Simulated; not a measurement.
What r²SCAN and PBE0 cost for CH4GaSi

CH4GaSi (SMILES [SiH3][CH-][Ga]) has 7 atoms, and is taken here with a charge of −1 and with spin multiplicity 3, which need not be its ground state. A run at the PBE0/def2-TZVPD level (170 basis functions) needed 19 s, on 2 threads of an Arm Neoverse V1. Every run below took under a minute.

Neighbour distances: Ga–C 1.91 Å, Si–C 1.81 Å, Si–H 1.51 to 1.52 Å, C–H 1.10 Å. Single point, run with an electronic-structure code. Settings: def2-TZVPD (170 functions); unrestricted. PBE0 took 19 s on 2 threads of an Arm Neoverse V1. Result: energy −2254.37181 hartree.

Another geometry was used too. Neighbour distances: Ga–C 1.94 Å, Si–C 1.83 Å, Si–H 1.51 to 1.52 Å, C–H 1.11 Å. Single point, computed with an electronic-structure code. Settings: def2-SVPD (114 functions); unrestricted; no search from other starts. r²SCAN-D4 took 4.8 s on 2 threads of an Arm Neoverse V1. Result: energy −2254.35191 hartree.

The PBE0/def2-TZVPD run was launched with:
    dft run input.yaml --threads 2 --pin off --max-ram 4350MiB --events-out events.jsonl --progress --plain --runs-dir runs

Times are wall-clock times, each measured once on a shared host, where other jobs can slow it. The times of the program are those of a development build of December 2026. Unless noted, its times include a search for a lower state from other starts. Results belong to these settings; their convergence is not shown here.
